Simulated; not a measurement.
NaAlSi2H3Br at 2 levels of theory: results, times and hardware

NaAlSi2H3Br has 8 atoms, and is taken here as neutral and with spin multiplicity 1. A run at the r²SCAN-D4/def2-SVP level (116 basis functions) needed 3.6 s, on 2 threads of an Arm Neoverse V1. Every run below took under ten seconds.

Neighbour distances include: Al–Br 2.36 Å, Al–Si 2.35 to 2.38 Å, Na–Si 3.15 Å, Na–Al 3.34 Å. Single points, computed with an electronic-structure code. Each one ran with 2 threads of an Arm Neoverse V1.

Method     Basis                     Energy (hartree)  Wall time  Notes
r²SCAN-D4  def2-SVP (116 functions)  −3558.76446       3.6 s      no search from other starts
HF         STO-3G (57 functions)     −3516.15190       0.54 s

No ratio is drawn from the two times, since the runs differ in settings.

The r²SCAN-D4/def2-SVP run was launched with:
    dft run input.yaml --threads 2 --pin off --max-ram 4350MiB --events-out events.jsonl --progress --plain --runs-dir runs

Each time is the wall time of a single run on a host shared with other jobs, which makes it rough. The times of the program are those of a development build of December 2026. Unless noted, its times include a search for a lower state from other starts. The results hold for the settings shown, and need not be converged.
